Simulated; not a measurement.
# How long does CCSD(T) take for CH6BNSi?

CH6BNSi (SMILES B[SiH2]N=C) has 10 atoms, and is taken here as neutral and with spin multiplicity 1. A run at the CCSD(T)/def2-TZVPP level (219 basis functions) needed 60 s, on 2 threads of an AMD EPYC 7B13 (Zen 3).

Neighbour distances include: Si–N 1.75 Å, B–Si 2.00 Å, C–N 1.26 Å, Si–H 1.49 to 1.50 Å. Single points, run with an electronic-structure code. Each run used 2 threads of an AMD EPYC 7B13 (Zen 3).

| Method | Basis | Energy (hartree) | Correlation energy (hartree) | HOMO–LUMO gap (eV) | Dipole (D) | Wall time | Notes |
| --- | --- | --- | --- | --- | --- | --- | --- |
| LDA | def2-TZVPP (219 functions) | −408.49899 | – | 2.09 | – | 1.4 s |  |
| BLYP-D4 | def2-TZVPP (219 functions) | −410.76639 | – | 2.37 | – | 2.4 s |  |
| B97M-V | def2-TZVPP (219 functions) | −410.73441 | – | 2.93 | – | 8.5 s |  |
| r²SCAN-D4 | def2-TZVPP (219 functions) | −410.70165 | – | 2.90 | 1.18 | 4.2 s | also forces |
| HF | cc-pVDZ (90 functions) | −409.38281 | – | – | 1.44 | 2.4 s | no search from other starts; also forces |
| BHLYP-D4 | def2-TZVPP (219 functions) | −410.74692 | – | 7.15 | – | 2.7 s |  |
| HSE06-D4 | def2-TZVPP (219 functions) | −410.51779 | – | 3.91 | – | 2.9 s |  |
| PBE0-D4 | def2-TZVPP (219 functions) | −410.53224 | – | 4.70 | – | 2.7 s |  |
| PBE-QIDH | def2-TZVPP (219 functions) | −410.42184 | – | – | – | 5.5 s | 8 frozen orbitals |
| MP2 | def2-QZVPP (421 functions) | −410.07338 | −0.61903 | – | – | 19 s | 8 frozen orbitals |
| RPA@PBE | def2-TZVPP (219 functions) | −410.41731 | −1.02639 | – | – | 6.0 s | 8 frozen orbitals |
| CCSD(T) | def2-TZVPP (219 functions) | −410.09273 | −0.65314 | – | – | 60 s | 8 frozen orbitals |

On like hardware and at like settings, PBE-QIDH/def2-TZVPP took about 4.1 times as long as LDA/def2-TZVPP, RPA@PBE/def2-TZVPP about 4.5 times and CCSD(T)/def2-TZVPP about 44 times. No ratio to LDA/def2-TZVPP is drawn for r²SCAN-D4/def2-TZVPP or MP2/def2-QZVPP, since the runs differ in settings.

The CCSD(T)/def2-TZVPP run was launched with `dft run in.yaml --threads 2 --pin off --events-out ev --progress --plain --max-ram 4352MiB`.

Each time is the wall time of a single run on a host shared with other jobs, which makes it rough. The program was a development build of December 2026, and later builds may differ in speed. Unless noted, its times include a search for a lower state from other starts. The results hold for the settings shown, and need not be converged.
